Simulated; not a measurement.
The cost of calculations on Al16BO24

The system is a supercell of composition Al16BO24 with a charge of +1 per cell. A run at the HSE06 level (41 atoms, 1×1×1 shifted k mesh) needed 30 s, on one NVIDIA H100 GPU and 2 threads of an AMD EPYC 7R13 (Zen 3), building on an earlier run.

Cell: 41 atoms, edges of 5.181, 10.361 and 10.361 Å, angles of 55.3°, 8.54 Å³ per atom. Single points with forces, computed with an electronic-structure code. Settings: a 1×1×1 shifted k mesh; no spin polarisation. Each one ran with one NVIDIA H100 GPU and 2 threads of an AMD EPYC 7R13 (Zen 3).

Method  Basis                         Gap (eV)  Largest force (eV/Å)  Wall time  Notes
PBE     PAW (an earlier set), 550 eV  3.37      0.025                 15 s
r²SCAN  PAW (an earlier set), 500 eV  4.01      0.212                 21 s
HSE06   PAW (an earlier set), 420 eV  4.87      0.292                 30 s       started from an earlier run; also populations and analysis of states

No ratio to PBE is drawn for r²SCAN or HSE06, since the runs differ in settings.

Each time is the wall time of a single run on a host shared with other jobs, which makes it rough. Other jobs may have used the GPU too. The program was a development build of December 2026, and later builds may differ in speed. Gaps lie between the cell's highest filled and lowest empty level on the k mesh. The 1×1×1 mesh is coarse, and a denser one would cost more. Results belong to these settings; their convergence is not shown here.
